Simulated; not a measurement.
Timings for InBNH2ClF: r²SCAN, CCSD(T) and more

InBNH2ClF (SMILES N[B](F)[In][Cl]) has 7 atoms, and is taken here as neutral and with spin multiplicity 2. A run at the CCSD(T)/def2-SVP level (96 basis functions) needed 18 s, on 2 threads of an Intel Xeon 6975P-C (Granite Rapids).

Neighbour distances include: In–Cl 2.45 Å, In–B 2.39 Å, B–F 1.33 Å, B–N 1.38 Å. Single points, computed with an electronic-structure code. Settings: unrestricted; core potential. Each run used 2 threads of an Intel Xeon 6975P-C (Granite Rapids).

Method   Basis                       Energy (hartree)  Correlation energy (hartree)  Dipole (D)  Wall time  Notes
PBE0     def2-TZVPD (234 functions)  −830.87114        –                             2.35        8.7 s      also forces
MP2      def2-TZVPP (213 functions)  −829.69212        −1.00300                      –           4.8 s      12 frozen orbitals
CCSD(T)  def2-SVP (96 functions)     −828.98691        −0.68027                      –           18 s       12 frozen orbitals

No ratio to PBE0/def2-TZVPD is drawn for MP2/def2-TZVPP or CCSD(T)/def2-SVP, since the runs differ in settings.

Another geometry was used too. Neighbour distances include: In–Cl 2.43 Å, In–B 2.67 Å, B–F 1.34 Å, B–N 1.37 Å. Single point, run with an electronic-structure code. Settings: def2-SVP (96 functions); unrestricted; no search from other starts; core potential. r²SCAN-D4 took 1.7 s on 2 threads of an Intel Xeon 6975P-C (Granite Rapids). Result: energy −830.77711 hartree.

The CCSD(T)/def2-SVP run was launched with:
    dft run input.yaml --threads 2 --pin off --max-ram 4350MiB --events-out events.jsonl --progress --plain --runs-dir runs

Each time is the wall time of a single run on a host shared with other jobs, which makes it rough. The times of the program are those of a development build of December 2026. Unless noted, its times include a search for a lower state from other starts. The results hold for the settings shown, and need not be converged.
